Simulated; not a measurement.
# How long does CCSDT(Q) take for SiN2H?

SiN2H has 4 atoms, and is taken here with a charge of +1 and with spin multiplicity 3, which need not be its ground state. A run at the CCSDT(Q)/cc-pVTZ level (108 basis functions) needed 49 s, on one NVIDIA H100 GPU and 2 threads of an AMD EPYC 7R13 (Zen 3). Every run below took under a minute.

Neighbour distances: Si–N 1.57 to 1.63 Å, N–H 1.01 Å. Single points, run with an electronic-structure code.

| Method | Basis | Energy (hartree) | Correlation energy (hartree) | Wall time | Hardware | Notes |
| --- | --- | --- | --- | --- | --- | --- |
| PBE | cc-pVTZ (108 functions) | −398.87772 | – | 1.7 s | 1 × NVIDIA H100 + 2 threads, AMD EPYC 7R13 (Zen 3) | unrestricted |
| r²SCAN | cc-pVTZ (108 functions) | −399.06286 | – | 1.8 s | 1 × NVIDIA H100 + 2 threads, AMD EPYC 7R13 (Zen 3) | unrestricted |
| HF | cc-pVTZ (108 functions) | −398.02117 | – | 13 s | 1 thread, AMD EPYC 7R13 (Zen 3) | unrestricted |
| B3LYP | cc-pVTZ (108 functions) | −399.16037 | – | 1.5 s | 1 × NVIDIA H100 + 2 threads, AMD EPYC 7R13 (Zen 3) | unrestricted |
| PBE0 | cc-pVTZ (108 functions) | −398.88900 | – | 1.6 s | 1 × NVIDIA H100 + 2 threads, AMD EPYC 7R13 (Zen 3) | unrestricted |
| ωB97M-V | cc-pVTZ (108 functions) | −399.08550 | – | 2.9 s | 1 × NVIDIA H100 + 2 threads, AMD EPYC 7R13 (Zen 3) | unrestricted |
| B2PLYP | cc-pVTZ (108 functions) | −398.94260 | – | 3.2 s | 1 × NVIDIA H100 + 2 threads, AMD EPYC 7R13 (Zen 3) | 7 frozen orbitals; unrestricted |
| MP2 | def2-SVP (51 functions) | −398.11414 | −0.35537 | 2.3 s | 1 thread, Arm Neoverse V2 | 7 frozen orbitals; restricted open-shell |
| RPA@PBE | cc-pVTZ (108 functions) | −398.70622 | −0.76466 | 6.5 s | 1 × NVIDIA H100 + 2 threads, AMD EPYC 7R13 (Zen 3) | 7 frozen orbitals; unrestricted |
| MRCISD+Q(8,7) | 6-31G (33 functions) | −398.10525 | – | 6.5 s | 1 thread, Arm Neoverse V2 | frozen core; restricted open-shell |
| CCSD(T) | cc-pVTZ (108 functions) | −398.48517 | −0.46399 | 13 s | 1 × NVIDIA H100 + 2 threads, AMD EPYC 7R13 (Zen 3) | 7 frozen orbitals; unrestricted |
| CCSDT | STO-3G (20 functions) | −393.49042 | −0.21419 | 2.0 s | 1 thread, Arm Neoverse V2 | 7 frozen orbitals; restricted open-shell |
| CCSDT(Q) | cc-pVTZ (108 functions) | −398.49456 | −0.47338 | 49 s | 1 × NVIDIA H100 + 2 threads, AMD EPYC 7R13 (Zen 3) | 7 frozen orbitals; unrestricted |

No ratio to PBE/cc-pVTZ is drawn for the higher levels, because of different hardware or settings or searches for a lower state. ⟨S²⟩ of the unrestricted determinant reaches 2.54, against 2.00 for a pure spin state. CCSDT(Q)/cc-pVTZ lies 9.39 millihartree below CCSD(T)/cc-pVTZ. The T1 diagnostic reaches 0.096, so coupled cluster is less dependable here than usual.

The CCSDT(Q)/cc-pVTZ run was launched with `dft run in.yaml --threads 2 --pin off --events-out ev --progress --plain --max-ram 15360MiB --backend cuda --devices 0, --max-vram 18GiB`.

Each time is the wall time of a single run on a host shared with other jobs, which makes it rough. Other jobs may have used the GPU too. The times of the program are those of a development build of December 2026. Unless noted, its times include a search for a lower state from other starts. Results belong to these settings; their convergence is not shown here.
